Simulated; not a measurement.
TiI2F2 at 2 levels of theory: results, times and hardware

TiI2F2 (SMILES [F][Ti]([F])([I])[I]) has 5 atoms, and is taken here as neutral and with spin multiplicity 3, which need not be its ground state. A run at the PBE0/def2-TZVPD level (246 basis functions) finished in 99 s, on 2 threads of an Arm Neoverse V1. Every run below took under five minutes.

Neighbour distances: Ti–I 2.54 Å, Ti–F 1.72 Å. Single point, run with an electronic-structure code. Settings: def2-TZVPD (246 functions); unrestricted; core potential. PBE0 took 99 s on 2 threads of an Arm Neoverse V1. Result: energy −1644.47020 hartree.

Another geometry was used too. Neighbour distances: Ti–I 2.62 Å, Ti–F 1.69 Å. Single point, computed with an electronic-structure code. Settings: def2-SVP (111 functions); unrestricted; no search from other starts; core potential. r²SCAN-D4 took 7.5 s on 2 threads of an Arm Neoverse V1. Result: energy −1644.60062 hartree.

The PBE0/def2-TZVPD run was launched with:
    dft run input.yaml --threads 2 --pin off --max-ram 5220MiB --events-out events.jsonl --progress --plain --runs-dir runs

Each time is the wall time of a single run on a host shared with other jobs, which makes it rough. The program was a development build of December 2026, and later builds may differ in speed. Unless noted, its times include a search for a lower state from other starts. The results hold for the settings shown, and need not be converged.
